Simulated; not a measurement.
C2H10N2OSi2 at 2 levels of theory: results, times and hardware

C2H10N2OSi2 has 17 atoms, and is taken here as neutral and with spin multiplicity 3, which need not be its ground state. A run at the CCSD(T)/def2-SVP level (156 basis functions) finished in 3.4 min, on 4 threads of an Arm Neoverse V1.

Neighbour distances include: Si–O 1.68 Å, Si–N 1.75 to 1.78 Å, C–O 1.43 Å, C–C 1.52 Å. Single points, run with an electronic-structure code. Settings: unrestricted. Hardware for each run: 4 threads of an Arm Neoverse V1.

Method   Basis                       Energy (hartree)  Correlation energy (hartree)  Wall time  Notes
MP2      def2-TZVPP (379 functions)  −844.54387        −1.18949                      35 s       15 frozen orbitals
CCSD(T)  def2-SVP (156 functions)    −843.88288        −1.05778                      3.4 min    15 frozen orbitals

No cost ratio is given, since the runs differ in settings.

The CCSD(T)/def2-SVP run was launched with:
    dft run input.yaml --threads 4 --pin off --max-ram 7830MiB --events-out events.jsonl --progress --plain --runs-dir runs

Times are wall-clock times, each measured once on a host shared with other jobs, which makes it rough. The times of the program are those of a development build of December 2026. Unless noted, its times include a search for a lower state from other starts. Results belong to these settings; their convergence is not shown here.
